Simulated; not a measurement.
What LDA and CCSD(T) cost for C2H5BCl2

C2H5BCl2 (SMILES CC(Cl)BCl) has 10 atoms, and is taken here as neutral and with spin multiplicity 1. A run at the CCSD(T)/def2-TZVPP level (247 basis functions) needed 33 s, on 4 threads of an AMD EPYC 9R45 (Zen 5). Every run below took under a minute.

Neighbour distances include: C–Cl 1.83 Å, B–Cl 1.75 Å, C–C 1.50 Å, B–C 1.56 Å. Single points, run with an electronic-structure code. Hardware for each run: 4 threads of an AMD EPYC 9R45 (Zen 5).

Method     Basis                       Energy (hartree)  Correlation energy (hartree)  HOMO–LUMO gap (eV)  Dipole (D)  Wall time  Notes
LDA        def2-TZVPP (247 functions)  −1020.56647       –                             4.50                –           0.50 s
revPBE-D4  def2-TZVPP (247 functions)  −1024.39999       –                             4.72                –           0.75 s
B97M-V     def2-TZVPP (247 functions)  −1024.35133       –                             5.39                –           2.6 s
r²SCAN-D4  def2-TZVPP (247 functions)  −1024.44979       –                             5.26                2.11        1.5 s      also forces
HSE06-D4   def2-TZVPP (247 functions)  −1024.12370       –                             6.19                –           1.2 s
PBE0-D4    def2-TZVPP (247 functions)  −1024.14641       –                             6.98                –           1.1 s
ωB97X-V    def2-TZVPP (247 functions)  −1024.41234       –                             11.59               –           2.5 s
B2PLYP     def2-TZVPP (247 functions)  −1024.21287       –                             –                   –           1.8 s      13 frozen orbitals
MP2        def2-QZVPP (461 functions)  −1023.35505       −0.89324                      –                   –           7.0 s      13 frozen orbitals
RPA@PBE    def2-TZVPP (247 functions)  −1023.76366       −1.38637                      –                   –           1.8 s      13 frozen orbitals
CCSD(T)    def2-TZVPP (247 functions)  −1023.35442       −0.92257                      –                   –           33 s       13 frozen orbitals

With matching settings and hardware, B2PLYP/def2-TZVPP took about 0.68 times as long as B97M-V/def2-TZVPP, RPA@PBE/def2-TZVPP about 0.66 times and CCSD(T)/def2-TZVPP about 12 times. A ratio under one can come from fewer iterations or a quieter host. No ratio to B97M-V/def2-TZVPP is drawn for MP2/def2-QZVPP, since the runs differ in settings.

The CCSD(T)/def2-TZVPP run was launched with:
    dft run in.yaml --threads 4 --pin off --events-out ev --progress --plain --max-ram 10444MiB

Each time is the wall time of a single run on a host shared with other jobs, which makes it rough. The program was a development build of December 2026, and later builds may differ in speed. Unless noted, its times include a search for a lower state from other starts. Results belong to these settings; their convergence is not shown here.
